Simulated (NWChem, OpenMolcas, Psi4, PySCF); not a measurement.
# CuHS: results and run times by method

CuHS (SMILES [SH][Cu]) has 3 atoms, and is taken here as neutral and with spin multiplicity 1.

Neighbour distances: Cu–S 2.12 Å, S–H 1.35 Å. Single points, run with OpenMolcas 26.06. Hardware for each run: 1 thread of an Intel Xeon 6975P-C (Granite Rapids).

| Method | Basis | Energy (hartree) | Correlation energy (hartree) | HOMO–LUMO gap (eV) | Dipole (D) | Wall time | Notes |
| --- | --- | --- | --- | --- | --- | --- | --- |
| BP86 | def2-TZVP (88 functions) | −2039.65201 | – | 1.73 | 3.40 | 22 s | also forces |
| TPSS | def2-TZVP (88 functions) | −2039.40356 | – | 1.91 | 3.70 | 21 s | also forces |
| HF | pcseg-1 (54 functions) | −2036.81181 | – | 9.03 | 6.17 | 3.3 s | also forces |
| B3LYP | 6-31G* (57 functions) | −2039.02510 | – | 2.94 | 3.99 | 9.0 s | Cartesian functions; also forces |
| PBE0 | def2-SVP (54 functions) | −2038.57291 | – | 3.75 | 4.43 | 6.3 s | also forces |
| CCSD | pc-1 (54 functions) | −2037.41934 | −0.47896 | – | – | 8.7 s | 10 frozen orbitals |

At the same numerical settings on the same kind of machine, TPSS/def2-TZVP took about as long as BP86/def2-TZVP. No ratio to BP86/def2-TZVP is drawn for B3LYP/6-31G*, PBE0/def2-SVP or CCSD/pc-1, since the runs differ in settings.

The geometry is the same as above. Single points, run with Psi4 1.11.

| Method | Basis | Energy (hartree) | Correlation energy (hartree) | HOMO–LUMO gap (eV) | Dipole (D) | Hardware | Notes |
| --- | --- | --- | --- | --- | --- | --- | --- |
| TPSS | def2-TZVP (88 functions) | −2039.40355 | – | 1.91 | 3.70 | 1 thread, AMD EPYC 9R45 (Zen 5) | also forces |
| ωB97M-V | cc-pVTZ (116 functions) | −2039.27929 | – | 7.43 | 4.44 | 1 thread, Intel Xeon 6975P-C (Granite Rapids) |  |
| B2PLYP | cc-pVTZ (116 functions) | −2039.11295 | – | – | – | 1 thread, Intel Xeon 6975P-C (Granite Rapids) | 10 frozen orbitals; density fitting for correlation |
| MP2 | aug-pcseg-2 (154 functions) | −2038.11252 | −1.02177 | – | – | 1 thread, AMD EPYC 9R45 (Zen 5) | no frozen orbitals; density fitting; density fitting for correlation |

No ratio to TPSS/def2-TZVP is drawn for ωB97M-V/cc-pVTZ, B2PLYP/cc-pVTZ or MP2/aug-pcseg-2, since the runs differ in hardware or settings.

The geometry is the same as above. Single points, computed with NWChem 7.3.0. Each run used 1 thread of an Intel Xeon Platinum 8488C (Sapphire Rapids).

| Method | Basis | Energy (hartree) | HOMO–LUMO gap (eV) | Dipole (D) | Notes |
| --- | --- | --- | --- | --- | --- |
| PBE-D3(0) | 6-31G* | −2038.53032 | – | – |  |
| TPSS | def2-TZVP (88 functions) | −2039.40356 | 1.91 | 3.70 | also forces |
| PBE0 | def2-SVP (54 functions) | −2038.57291 | 3.75 | 4.43 | also forces |

No ratio to PBE-D3(0)/6-31G* is drawn for TPSS/def2-TZVP or PBE0/def2-SVP, since the runs differ in settings.

The geometry is the same as above. Single points with forces, computed with PySCF 2.14.0. Each run used 1 thread of an Intel Xeon at 2.7 GHz.

| Method | Basis | Energy (hartree) | HOMO–LUMO gap (eV) | Dipole (D) | Notes |
| --- | --- | --- | --- | --- | --- |
| BP86 | def2-TZVP (88 functions) | −2039.65200 | 1.73 | 3.40 |  |
| TPSS | def2-TZVP (88 functions) | −2039.40356 | 1.91 | 3.70 |  |
| B3LYP | 6-31G* (60 functions) | −2039.02909 | 2.95 | 4.02 | Cartesian functions |

No ratio to BP86/def2-TZVP is drawn for TPSS/def2-TZVP or B3LYP/6-31G*, because of different settings or possibly different loads on the hosts.

The MP2/aug-pcseg-2 run was launched with `python cuhs.py`.

Times are wall-clock times, each measured once on a shared host, where other jobs can slow it. Results belong to these settings; their convergence is not shown here.
